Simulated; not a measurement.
The cost of calculations on Mg9

Mg9 has 9 atoms, and is taken here with a charge of +1 and with spin multiplicity 2. A run at the RPA@PBE/def2-TZVP level (288 basis functions) finished in 36 s, on 4 threads of an Arm Neoverse V2, building on an earlier run.

Neighbour distances: Mg–Mg 3.02 to 3.23 Å. Single points, run with an electronic-structure code. Settings: unrestricted; no search from other starts. Hardware for each run: 4 threads of an Arm Neoverse V2.

Method   Basis                      Energy (hartree)  Correlation energy (hartree)  Wall time  Notes
LDA      def2-TZVP (288 functions)  −1792.11256       –                             7.0 s      started from an earlier run
PBE      def2-TZVP (288 functions)  −1799.48342       –                             14 s       started from an earlier run; also forces
r²SCAN   def2-TZVP (288 functions)  −1800.32268       –                             1.7 min    started from an earlier run
HF       STO-3G (81 functions)      −1773.31229       –                             1.4 s
BHLYP    def2-TZVP (288 functions)  −1800.50836       –                             26 s       started from an earlier run
PBE0     def2-TZVP (288 functions)  −1799.63474       –                             28 s       started from an earlier run
r²SCAN0  def2-TZVP (288 functions)  −1800.26991       –                             2.3 min    started from an earlier run
MP2      def2-TZVP (288 functions)  −1798.10077       −1.82995                      2.0 min    9 frozen orbitals; started from an earlier run
RPA@PBE  def2-TZVP (288 functions)  −1798.99875       −2.78564                      36 s       9 frozen orbitals; started from an earlier run

No ratio to PBE/def2-TZVP is drawn for the higher levels, since the runs differ in settings. ⟨S²⟩ of the unrestricted determinant reaches 1.29, against 0.75 for a pure spin state.

The RPA@PBE/def2-TZVP run was launched with:
    dft run in.yaml --threads 4 --pin off --events-out ev --progress --plain --max-ram 4787MiB

Each time is the wall time of a single run on a host shared with other jobs, which makes it rough. The program was a development build of December 2026, and later builds may differ in speed. The results hold for the settings shown, and need not be converged.
